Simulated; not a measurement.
# What r²SCAN and CCSD(T) cost for InNH2OCl

InNH2OCl (SMILES [NH2][In]([O-])[Cl]) has 6 atoms, and is taken here with a charge of −1 and with spin multiplicity 1. A run at the CCSD(T)/def2-SVPD level (118 basis functions) took 21 s, on 2 threads of an Arm Neoverse V1. Every run below took under a minute.

Neighbour distances: In–Cl 2.54 Å, In–O 1.92 Å, In–N 2.10 Å, N–H 1.02 Å. Single points, run with an electronic-structure code. Settings: core potential. Each run used 2 threads of an Arm Neoverse V1.

| Method | Basis | Energy (hartree) | Correlation energy (hartree) | HOMO–LUMO gap (eV) | Wall time | Notes |
| --- | --- | --- | --- | --- | --- | --- |
| PBE0 | def2-TZVPD (197 functions) | −781.38770 | – | 4.32 | 6.3 s | also forces |
| MP2 | def2-TZVPPD (218 functions) | −780.28916 | −0.97640 | – | 6.0 s | 11 frozen orbitals |
| CCSD(T) | def2-SVPD (118 functions) | −779.70615 | −0.70328 | – | 21 s | 11 frozen orbitals |

No ratio to PBE0/def2-TZVPD is drawn for MP2/def2-TZVPPD or CCSD(T)/def2-SVPD, since the runs differ in settings.

Another geometry was used too. Neighbour distances: In–Cl 2.42 Å, In–O 1.83 Å, In–N 2.13 Å, N–H 1.01 to 1.02 Å. Single point, computed with an electronic-structure code. Settings: def2-SVPD (118 functions); no search from other starts; core potential. r²SCAN-D4 took 2.4 s on 2 threads of an Arm Neoverse V1. Result: energy −781.34918 hartree.

The CCSD(T)/def2-SVPD run was launched with `dft run input.yaml --threads 2 --pin off --max-ram 4350MiB --events-out events.jsonl --progress --plain --runs-dir runs`.

Each time is the wall time of a single run on a shared host, where other jobs can slow it. The times of the program are those of a development build of December 2026. Unless noted, its times include a search for a lower state from other starts. Results belong to these settings; their convergence is not shown here.
